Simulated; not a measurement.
# Timings for AlSe3: PBE, PBE0 and more

AlSe3 has 4 atoms, and is taken here with a charge of +1 and with spin multiplicity 3, which need not be its ground state. A run at the PBE0-D4/def2-TZVP level (181 basis functions) finished in 21 s, on 2 threads of an AMD EPYC 7R13 (Zen 3).

Neighbour distances: Se–Se 2.41 Å, Al–Se 2.20 to 2.38 Å. Single points, computed with an electronic-structure code. Settings: def2-TZVP (181 functions); unrestricted; no search from other starts. Each run used 2 threads of an AMD EPYC 7R13 (Zen 3).

| Method | Energy (hartree) | Wall time | Notes |
| --- | --- | --- | --- |
| PBE-D4 | −7445.69853 | 6.0 s | started from an earlier run |
| r²SCAN-D4 | −7446.84202 | 25 s | started from an earlier run |
| PBE0-D4 | −7445.93965 | 21 s |  |

No ratio to PBE-D4 is drawn for r²SCAN-D4 or PBE0-D4, because of different settings or a start from an earlier run.

The PBE0-D4 run was launched with `dft run in.yaml --threads 2 --pin off --events-out ev --progress --plain --max-ram 31744MiB --backend cpu`.

Times are wall-clock times, each measured once on a shared host, where other jobs can slow it. The program was a development build of December 2026, and later builds may differ in speed. Results belong to these settings; their convergence is not shown here.
